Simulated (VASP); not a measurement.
# NaAmO2 at 2 levels of theory: results, times and hardware

The system is a crystal of composition NaAmO2. A run at the r²SCAN level (4 atoms, 12×12×12 k mesh) took 43 min in VASP, with 4 MPI ranks on an Intel Xeon Platinum 8488C (Sapphire Rapids).

Cell: 4 atoms, space group R-3m, edges of 5.977 Å, angles of 34.3°, 15.15 Å³ per atom. Single points with forces, stress and populations, run with VASP 6.6.1. Settings: a 12×12×12 k mesh; spin-polarised.

| Method | Basis | Gap (eV) | Pressure (GPa) | Largest force (eV/Å) | Net moment (μB) | Wall time | Hardware | Notes |
| --- | --- | --- | --- | --- | --- | --- | --- | --- |
| PBE | PAW (Am, Na_pv, O), 600 eV | none | −0.6 | 0.046 | 6.00 | 11 min | 1 MPI rank, Intel Xeon 6975P-C (Granite Rapids) |  |
| r²SCAN | PAW (Am, Na_pv, O), 800 eV | none | −1.4 | 0.150 | 6.00 | 43 min | 4 MPI ranks, Intel Xeon Platinum 8488C (Sapphire Rapids) | also fields on a grid |

No cost ratio is given, since the runs differ in hardware and settings. The time of r²SCAN includes a first step with PBE, which took 9.3 min.

Each step of the r²SCAN run was launched with `mpirun -np 4 vasp_std > vasp.out`.

Times are wall-clock times, each measured once on a shared host, where other jobs can slow it. Some runs may not have reached the lowest state. Results belong to these settings; their convergence is not shown here.
